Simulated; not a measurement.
What PBE and PBE0 cost for Li7Al

Li7Al has 8 atoms, and is taken here with a charge of −1 and with spin multiplicity 2. A run at the PBE0-D4/def2-TZVPD level (162 basis functions) needed 9.5 s, on 4 threads of an Arm Neoverse V2, building on an earlier run. Every run below took under a minute.

Neighbour distances: Li–Al 2.57 to 2.72 Å, Li–Li 2.80 to 3.15 Å. Single points, computed with an electronic-structure code. Settings: def2-TZVPD (162 functions); unrestricted; no search from other starts; started from an earlier run. Hardware for each run: 4 threads of an Arm Neoverse V2.

Method     Energy (hartree)  Wall time
PBE-D4     −294.83620        4.8 s
r²SCAN-D4  −295.05476        21 s
PBE0-D4    −294.87926        9.5 s

No ratio to PBE-D4 is drawn for r²SCAN-D4 or PBE0-D4, because of a start from an earlier run. The highest filled level lies above zero in at least one run, where the extra charge is then held only by the finite basis. ⟨S²⟩ of the unrestricted determinant reaches 0.96, against 0.75 for a pure spin state.

The PBE0-D4 run was launched with:
    dft run in.yaml --threads 4 --pin off --events-out ev --progress --plain --max-ram 3916MiB

Each time is the wall time of a single run on a host shared with other jobs, which makes it rough. The program was a development build of December 2026, and later builds may differ in speed. The results hold for the settings shown, and need not be converged.
